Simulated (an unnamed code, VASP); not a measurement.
# ZnSb at 2 levels of theory: results, times and hardware

The system is a crystal of composition ZnSb. A run at the r²SCAN level (4 atoms, 7×7×8 k mesh) needed 53 s in the unnamed code, on 1 thread of an Arm Neoverse V2, building on an earlier run.

Cell: 4 atoms, space group P4/mmm, edges of 4.619, 4.619 and 4.429 Å, angles of 90°, 23.63 Å³ per atom. Single point with forces, stress, bands on a path, DOS, Bader charges, populations and fields on a grid, run with the unnamed code. Settings: plane waves to 500 eV with PAW; a 7×7×8 k mesh; no spin polarisation; started from an earlier run. r²SCAN took 53 s on 1 thread of an Arm Neoverse V2. Result: no gap, pressure −3.8 GPa.

Another cell: 2 atoms, space group P4/mmm, edges of 3.473, 3.473 and 3.863 Å, angles of 90°, 23.30 Å³ per atom. Single point with forces and stress, run with VASP 6.6.1. Settings: plane waves to 520 eV with PAW (Sb, Zn); a 6×6×6 k mesh; no spin polarisation; PBE with 1 MPI rank on an Intel Xeon 6975P-C (Granite Rapids). Result: no gap, pressure −2.3 GPa.

The r²SCAN run was launched with `dft run input.yaml --threads 1 --pin off --max-ram 2560MiB --backend cpu --events-out ev --progress --plain --runs-dir out`.

Each time is the wall time of a single run on a host shared with other jobs, which makes it rough. The times of the unnamed code are those of a development build of December 2026. Results belong to these settings; their convergence is not shown here.
